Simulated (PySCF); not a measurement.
YNH3Cl3 at 2 levels of theory: results, times and hardware

YNH3Cl3 has 8 atoms, and is taken here as neutral and with spin multiplicity 1. A run at the r²SCAN level (114 basis functions) took 8.7 s in PySCF, on 2 threads of an Arm Neoverse V2, building on an earlier run. Every run below took under ten seconds.

Neighbour distances: Y–Cl 2.47 Å, Y–N 2.43 Å, N–H 1.02 Å. Single points with forces, computed with PySCF 2.14.0. Settings: Y def2-SVP with ECP28, Cl def2-SVP, N def2-SVP, H def2-SVP (114 functions); density fitting; started from an earlier run. Hardware for each run: 2 threads of an Arm Neoverse V2.

Method  Energy (hartree)  HOMO–LUMO gap (eV)  Dipole (D)  Wall time
TPSS    −1475.39694       5.65                5.23        9.2 s
r²SCAN  −1475.23475       6.13                5.28        8.7 s

No cost ratio is given, because of a start from an earlier run.

The r²SCAN run was launched with:
    OMP_NUM_THREADS=2 python run.py

Times are wall-clock times, each measured once on a host shared with other jobs, which makes it rough. Results belong to these settings; their convergence is not shown here.
